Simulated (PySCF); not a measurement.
# Timings for C14H10Cl2NO2: PBE, B3LYP and more

C14H10Cl2NO2 (SMILES O=C([O-])Cc1ccccc1Nc1c(Cl)cccc1Cl) has 29 atoms, and is taken here with a charge of −1 and with spin multiplicity 1. An NMR calculation at the B3LYP/pcSseg-1 level (387 basis functions) needed 9.3 min in PySCF, on 1 thread of an AMD EPYC 9R14 (Zen 4).

Neighbour distances include: C–Cl 1.73 to 1.74 Å, C–O 1.22 to 1.25 Å, C–N 1.35 to 1.39 Å, C–C 1.38 to 1.59 Å. NMR calculations, computed with PySCF 2.14.0 (with in-house routines). Settings: pcSseg-1 (387 functions); density fitting. Each run used 1 thread of an AMD EPYC 9R14 (Zen 4).

| Method | Mean C shielding (ppm) | Mean H shielding (ppm) | HOMO–LUMO gap (eV) | Wall time |
| --- | --- | --- | --- | --- |
| PBE | 55.5 | 24.56 | 2.21 | 11 min |
| B3LYP | 51.0 | 24.75 | 3.95 | 9.3 min |
| PBE0 | 57.1 | 24.52 | 4.34 | 6.9 min |

No ratio to PBE is drawn for B3LYP or PBE0, because of possibly different loads on the hosts. A busy host probably lengthened the runs of PBE, B3LYP and PBE0.

Each time is the wall time of a single run on a host shared with other jobs, which makes it rough. Results belong to these settings; their convergence is not shown here.
